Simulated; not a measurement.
# The cost of calculations on CaPbSe2

The system is a crystal of composition CaPbSe2. A run at the G₀W₀@PBE level (4 atoms, 4×4×2 k mesh) took 73 s, on 2 threads of an Intel Xeon 6975P-C (Granite Rapids). Every run below took under five minutes.

Cell: 4 atoms, space group P4/mmm, edges of 4.291, 4.291 and 6.091 Å, angles of 90°, 28.04 Å³ per atom. Single points, run with an electronic-structure code. Settings: no spin polarisation.

| Method | Basis | k mesh | Gap (eV) | Pressure (GPa) | Wall time | Hardware | Notes |
| --- | --- | --- | --- | --- | --- | --- | --- |
| PBE | PAW, 420 eV | 6×6×4 | 0.71 | 0.8 | 4.0 s | 2 threads, Intel Xeon 6975P-C (Granite Rapids) | also forces, stress and bands on a path |
| r²SCAN | PAW, 500 eV | 6×6×4 | 0.99 | 0.0 | 4.9 s | 2 threads, Intel Xeon 6975P-C (Granite Rapids) | also forces, stress and bands on a path |
| HSE06 | PAW, 420 eV | 4×4×2 | 1.11 | 0.8 | 15 s | 4 threads, Arm Neoverse V2 | also forces and stress |
| PBE0 | PAW, 420 eV | 4×4×4 | 1.70 | 0.1 | 76 s | 2 threads, Intel Xeon 6975P-C (Granite Rapids) | also forces, stress and bands on a path |
| G₀W₀@PBE | PAW, 420 eV | 4×4×2 | 0.97 | – | 73 s | 2 threads, Intel Xeon 6975P-C (Granite Rapids) | 334 empty bands; screening to 120 eV; contour deformation |

No ratio to PBE is drawn for the higher levels, since the runs differ in hardware or settings. The 0.97 eV of G₀W₀@PBE is a quasiparticle gap; its starting point has 0.69 eV.

Starting cell: 4 atoms, space group P4/mmm, edges of 4.313, 4.313 and 6.124 Å, angles of 90°, 28.48 Å³ per atom. Relaxation of cell and atoms, computed with an electronic-structure code. Settings: plane waves to 500 eV with PAW; a 6×6×4 k mesh; no spin polarisation. r²SCAN took 14 s on 2 threads of an Intel Xeon 6975P-C (Granite Rapids). Result: relaxed volume 28.04 Å³/atom, gap 0.99 eV.

The G₀W₀@PBE run was launched with `dft run input.yaml --threads 2 --pin off --max-ram 2211MiB --backend cpu --events-out ev --progress --plain --runs-dir out`.

Times are wall-clock times, each measured once on a host shared with other jobs, which makes it rough. The program was a development build of December 2026, and later builds may differ in speed. Gaps are read on the k mesh, which can miss the band edges. The results hold for the settings shown, and need not be converged.
